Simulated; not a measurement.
# Ca2SnS4 at 2 levels of theory: results, times and hardware

The system is a crystal of composition Ca2SnS4. A relaxation of cell and atoms at the r²SCAN+rVV10 level (7 atoms, 6×6×6 k mesh) finished in 70 s, on 2 threads of an AMD EPYC 7R13 (Zen 3). Every run below took under five minutes.

Starting cell: 7 atoms, space group I4/mmm, edges of 6.752 Å, angles of 132.1°, 132.1° and 70.1°, 23.77 Å³ per atom. Relaxation of cell and atoms, run with an electronic-structure code. Settings: plane waves to 500 eV with PAW; a 6×6×6 k mesh; no spin polarisation. r²SCAN+rVV10 took 70 s on 2 threads of an AMD EPYC 7R13 (Zen 3). Result: relaxed volume 24.04 Å³/atom, no gap.

Starting cell: 7 atoms, space group I4/mmm, edges of 8.646 Å, angles of 148.3°, 148.3° and 45.4°, 25.37 Å³ per atom. Relaxation of cell and atoms, computed with an electronic-structure code. Settings: plane waves to 420 eV with PAW; a 6×6×6 k mesh; no spin polarisation. PBEsol took 30 s on 2 threads of an AMD EPYC 7R13 (Zen 3). Result: relaxed volume 24.31 Å³/atom, no gap.

The r²SCAN+rVV10 run was launched with `dft run input.yaml --threads 2 --pin off --max-ram 20275MiB --backend cpu --events-out ev --progress --plain --runs-dir out`.

Each time is the wall time of a single run on a host shared with other jobs, which makes it rough. The times of the program are those of a development build of December 2026. Results belong to these settings; their convergence is not shown here.
